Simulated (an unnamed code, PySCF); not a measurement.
# How long does CCSD(T) take for CuPH3Cl?

CuPH3Cl has 6 atoms, and is taken here as neutral and with spin multiplicity 1. A run at the CCSD(T)/def2-TZVPP level (190 basis functions) finished in 25 s in the unnamed code, on 4 threads of an Arm Neoverse V2, building on an earlier run.

Neighbour distances: Cu–Cl 2.09 Å, Cu–P 2.14 Å, P–H 1.42 Å. Single points, computed with the unnamed code. Settings: no search from other starts. Each one ran with 4 threads of an Arm Neoverse V2.

| Method | Basis | Energy (hartree) | Correlation energy (hartree) | HOMO–LUMO gap (eV) | Dipole (D) | Wall time | Notes |
| --- | --- | --- | --- | --- | --- | --- | --- |
| PBE-D4 | def2-TZVP (137 functions) | −2443.39338 | – | 4.03 | – | 0.85 s | started from an earlier run |
| revPBE-D4 | def2-TZVP (137 functions) | −2443.74663 | – | 4.03 | – | 0.90 s | started from an earlier run |
| r²SCAN-D4 | def2-TZVP (137 functions) | −2443.91542 | – | 4.46 | 7.28 | 2.2 s | started from an earlier run; also forces |
| HF | STO-3G (39 functions) | −2413.42930 | – | 6.96 | – | 0.25 s |  |
| B3LYP-D4 | def2-TZVP (137 functions) | −2444.07510 | – | 5.67 | – | 1.1 s | started from an earlier run |
| HSE06-D4 | def2-TZVP (137 functions) | −2443.43587 | – | 5.36 | – | 1.2 s | started from an earlier run |
| PBE0-D4 | def2-TZVP (137 functions) | −2443.45425 | – | 6.14 | – | 1.2 s | started from an earlier run |
| PBE-QIDH | def2-TZVP (137 functions) | −2442.99476 | – | – | – | 1.9 s | 19 frozen orbitals; started from an earlier run |
| MP2 | def2-TZVP (137 functions) | −2441.80535 | −0.80459 | – | – | 0.80 s | 19 frozen orbitals; started from an earlier run |
| RPA@PBE | def2-TZVP (137 functions) | −2442.08605 | −1.16244 | – | – | 1.6 s | 19 frozen orbitals; started from an earlier run |
| CCSD(T) | def2-TZVPP (190 functions) | −2441.90310 | −0.89967 | – | – | 25 s | 19 frozen orbitals; started from an earlier run |

No ratio to PBE-D4/def2-TZVP is drawn for the higher levels, because of different settings or a start from an earlier run.

Another geometry was used too. Neighbour distances: Cu–Cl 2.09 Å, Cu–P 2.16 Å, P–H 1.41 Å. Single points, computed with PySCF 2.14.0. Settings: def2-TZVPP (190 functions); density fitting. Each run used 2 threads of an Intel Xeon Platinum 8559C (Emerald Rapids).

| Method | Energy (hartree) | Correlation energy (hartree) | HOMO–LUMO gap (eV) | Dipole (D) | Notes |
| --- | --- | --- | --- | --- | --- |
| PBE-D4 | −2443.39720 | – | 4.05 | 7.00 |  |
| r²SCAN-D4 | −2443.91918 | – | 4.47 | 7.30 |  |
| ωB97M-V | −2443.83577 | – | 10.29 | 7.73 |  |
| PBE-QIDH | −2443.03130 | – | – | – | 19 frozen orbitals |
| MP2 | −2441.90285 | −0.89755 | – | – | 19 frozen orbitals |
| CCSD(T) | −2441.90400 | −0.89871 | – | – | 19 frozen orbitals |

MP2 gives 100 % of the correlation energy of CCSD(T).

The CCSD(T)/def2-TZVPP (unnamed code) run was launched with `dft run in.yaml --threads 4 --pin off --events-out ev --progress --plain --max-ram 3916MiB`.

Each time is the wall time of a single run on a shared host, where other jobs can slow it. The times of the unnamed code are those of a development build of December 2026. Results belong to these settings; their convergence is not shown here.
